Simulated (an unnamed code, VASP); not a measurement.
# ThRu3B2 at 4 levels of theory: results, times and hardware

The system is a crystal of composition ThRu3B2. A run at the HSE06 level (6 atoms, 4×4×6 k mesh) took 20 s in the unnamed code, on 8 threads of an Arm Neoverse V1.

Cell: 6 atoms, space group P6/mmm, edges of 5.536, 5.536 and 3.062 Å, angles of 90°, 90° and 120°, 13.54 Å³ per atom. Single points with forces, stress, populations and fields on a grid, run with the unnamed code. Settings: a 4×4×6 k mesh; no spin polarisation. Hardware for each run: 8 threads of an Arm Neoverse V1.

| Method | Basis | Gap (eV) | Pressure (GPa) | Wall time | Notes |
| --- | --- | --- | --- | --- | --- |
| PBE | PAW, 420 eV | none | 1.8 | 1.1 s |  |
| HSE06 | PAW, 420 eV | none | −4.4 | 20 s | also DOS |
| r²SCAN50 | PAW, 500 eV | none | −10.4 | 69 s | also DOS |

No ratio to PBE is drawn for HSE06 or r²SCAN50, since the runs differ in settings.

Another cell: 6 atoms, space group P6/mmm, edges of 5.516, 5.516 and 3.074 Å, angles of 90°, 90° and 120°, 13.50 Å³ per atom. Single point with forces, stress and fields on a grid, run with VASP 6.6.1. Settings: plane waves to 800 eV with PAW (B, Ru_pv, Th); a 6×6×10 k mesh; no spin polarisation. r²SCAN result: no gap, pressure 0.6 GPa.

The HSE06 run was launched with `dft run input.yaml --threads 8 --pin off --max-ram 12288MiB --backend cpu --events-out ev --progress --plain --runs-dir out`.

Each time is the wall time of a single run on a host shared with other jobs, which makes it rough. The unnamed code was a development build of December 2026, and later builds may differ in speed. The results hold for the settings shown, and need not be converged.
